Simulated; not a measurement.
# The cost of calculations on C5Ge

C5Ge has 6 atoms, and is taken here as neutral and with spin multiplicity 1. A run at the CCSD(T)/def2-TZVPP level (203 basis functions) needed 82 s, on 4 threads of an Arm Neoverse V2, building on an earlier run. Every run below took under five minutes.

Neighbour distances: Ge–C 2.07 to 2.18 Å, C–C 1.30 to 1.38 Å. Single points, run with an electronic-structure code. Settings: no search from other starts; started from an earlier run. Each run used 4 threads of an Arm Neoverse V2.

| Method | Basis | Energy (hartree) | Correlation energy (hartree) | HOMO–LUMO gap (eV) | Dipole (D) | Wall time | Notes |
| --- | --- | --- | --- | --- | --- | --- | --- |
| BLYP-D4 | def2-TZVP (203 functions) | −2267.33747 | – | 1.23 | – | 1.6 s |  |
| PBE-D4 | def2-TZVP (203 functions) | −2266.76055 | – | 1.19 | 4.81 | 1.8 s | also forces |
| r²SCAN-D4 | def2-TZVP (203 functions) | −2267.17521 | – | 1.49 | – | 3.4 s |  |
| CAM-B3LYP-D4 | def2-TZVP (203 functions) | −2267.29930 | – | 5.31 | – | 2.8 s |  |
| PBE0-D4 | def2-TZVP (203 functions) | −2266.79869 | – | 3.03 | – | 3.5 s |  |
| B2PLYP | def2-TZVP (203 functions) | −2266.77154 | – | – | – | 4.1 s | 14 frozen orbitals |
| MP2 | def2-TZVP (203 functions) | −2265.40362 | −0.93834 | – | – | 2.7 s | 14 frozen orbitals |
| CCSD(T) | def2-TZVPP (203 functions) | −2265.46958 | −1.00429 | – | – | 82 s | 14 frozen orbitals |

No ratio to PBE-D4/def2-TZVP is drawn for the higher levels, since the runs differ in settings.

The CCSD(T)/def2-TZVPP run was launched with `dft run in.yaml --threads 4 --pin off --events-out ev --progress --plain --max-ram 4787MiB`.

Each time is the wall time of a single run on a host shared with other jobs, which makes it rough. The program was a development build of December 2026, and later builds may differ in speed. Results belong to these settings; their convergence is not shown here.
